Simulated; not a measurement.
# How long does PBE0 take for SnHCl3?

SnHCl3 has 5 atoms, and is taken here as neutral and with spin multiplicity 1. A geometry optimisation at the PBE0/def2-SVP level (85 basis functions) finished in 31 s, on 2 threads of an AMD EPYC 7R43 (Zen 3). Every run below took under a minute.

Neighbour distances at the start: Sn–Cl 2.40 Å, Cl–H 1.33 Å. No bond of normal length joins SnCl2 and HCl, which come within 2.95 Å. Geometry optimisation, computed with an electronic-structure code. Settings: def2-SVP (85 functions); core potential. PBE0 took 31 s on 2 threads of an AMD EPYC 7R43 (Zen 3). Result: energy −1594.73139 hartree, dipole 5.20 D.

Neighbour distances at the start: Sn–Cl 2.44 Å, Cl–H 1.34 Å. No bond of normal length joins SnCl2 and HCl, which come within 2.95 Å. Geometry optimisation, run with an electronic-structure code. Settings: def2-SVPD (121 functions); core potential. PBE-D4 took 39 s on 4 threads of an Intel Xeon Platinum 8488C (Sapphire Rapids). Result: energy −1594.65583 hartree, dipole 3.23 D.

The PBE0/def2-SVP run was launched with `dft run input.yaml --threads 2 --pin off --max-ram 3072MiB --backend cpu --events-out ev --progress --plain --runs-dir out`.

Times are wall-clock times, each measured once on a host shared with other jobs, which makes it rough. The times of the program are those of a development build of December 2026. Unless noted, its times include a search for a lower state from other starts. The results hold for the settings shown, and need not be converged.
